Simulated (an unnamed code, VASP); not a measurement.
# What r²SCAN cost for RuSbSe

The system is a crystal of composition RuSbSe. A relaxation of cell and atoms at the r²SCAN+rVV10 level (12 atoms, 4×4×4 k mesh) took 3.4 min in the unnamed code, on 4 threads of an Arm Neoverse V1.

Starting cell: 12 atoms, space group P2_1/c, edges of 6.350, 6.284 and 6.386 Å, angles of 90°, 113.2° and 90°, 19.52 Å³ per atom. Relaxation of cell and atoms, run with the unnamed code. Settings: plane waves to 500 eV with PAW; a 4×4×4 k mesh; no spin polarisation. r²SCAN+rVV10 took 3.4 min on 4 threads of an Arm Neoverse V1. Result: relaxed volume 19.76 Å³/atom, gap 0.96 eV.

The cell is the same as at the start above. Single point with forces and stress, computed with VASP 6.6.1. Settings: plane waves to 500 eV with PAW (Ru_pv, Sb, Se); a 4×4×4 k mesh; no spin polarisation; PBEsol. Result: gap 0.82 eV, pressure 0.0 GPa, largest force 0.031 eV/Å.

The r²SCAN+rVV10 run was launched with `dft run input.yaml --threads 4 --pin off --max-ram 4608MiB --backend cpu --events-out ev --progress --plain --runs-dir out`.

Times are wall-clock times, each measured once on a host shared with other jobs, which makes it rough. The times of the unnamed code are those of a development build of December 2026. Gaps are read on the k mesh, which can miss the band edges. Results belong to these settings; their convergence is not shown here.
